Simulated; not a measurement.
# Li32PCl31 at 2 levels of theory: results, times and hardware

The system is a supercell of composition Li32PCl31 with a charge of −1 per cell. A run at the HSE06 level (64 atoms, 1×1×1 shifted k mesh) needed 20 s, on one NVIDIA GB200 GPU and 8 threads of an Arm Neoverse V2. Every run below took under a minute.

Cell: 64 atoms, edges of 10.133 Å, angles of 90°, 16.26 Å³ per atom. Single point with forces, populations and analysis of states, run with an electronic-structure code. Settings: plane waves to 420 eV with PAW; a 1×1×1 shifted k mesh; spin-polarised; symmetry off. HSE06 took 20 s on one NVIDIA GB200 GPU and 8 threads of an Arm Neoverse V2. Result: largest force 0.027 eV/Å.

At one k point in this cell, the results of HSE06 may be off.

Starting cell: 64 atoms, edges of 10.133 Å, angles of 90°, 16.26 Å³ per atom. Its atoms' positions may differ from those above. Relaxation of the atoms, run with an electronic-structure code. Further output: populations. Settings: plane waves to 420 eV with PAW; a 1×1×1 shifted k mesh; spin-polarised; symmetry off. PBEsol took 4.7 s on one NVIDIA GB200 GPU and 8 threads of an Arm Neoverse V2. Result: gap 0.52 eV, net moment 1.00 μB.

The HSE06 run was launched with `dft run in.yaml --threads 8 --pin off --max-ram 118750MiB --runs-dir r --events-out ev --progress --plain --backend cuda --devices 0, --max-vram 170GiB`.

Times are wall-clock times, each measured once on a host shared with other jobs, which makes it rough. Other jobs may have used the GPU too. The program was a development build of December 2026, and later builds may differ in speed. With spin, its times can include a search for a lower state. Gaps lie between the cell's highest filled and lowest empty level on the k mesh. The results hold for the settings shown, and need not be converged.
